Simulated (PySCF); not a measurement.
# Timings for C3H9FOSi2: OLYP and PBE0

C3H9FOSi2 (SMILES CC1C[SiH](F)O[SiH2]1) has 16 atoms, and is taken here as neutral and with spin multiplicity 1. An NMR calculation at the PBE0/pcSseg-1 level (178 basis functions) needed 23 s in PySCF, on 1 thread of an Arm Neoverse V2.

Neighbour distances include: Si–F 1.61 Å, Si–O 1.63 to 1.64 Å, Si–C 1.90 to 1.92 Å, C–C 1.53 to 1.54 Å. NMR calculations, run with PySCF 2.14.0 (with in-house routines). Settings: pcSseg-1 (178 functions); density fitting. Hardware for each run: 1 thread of an Arm Neoverse V2.

| Method | Mean C shielding (ppm) | Mean H shielding (ppm) | HOMO–LUMO gap (eV) | Wall time | Notes |
| --- | --- | --- | --- | --- | --- |
| OLYP | 160.9 | 29.26 | 6.55 | 20 s |  |
| PBE0 | 166.2 | 29.29 | 8.61 | 23 s | also field gradients |

No ratio is drawn from the two times, since the runs differ in settings.

Each time is the wall time of a single run on a host shared with other jobs, which makes it rough. Results belong to these settings; their convergence is not shown here.
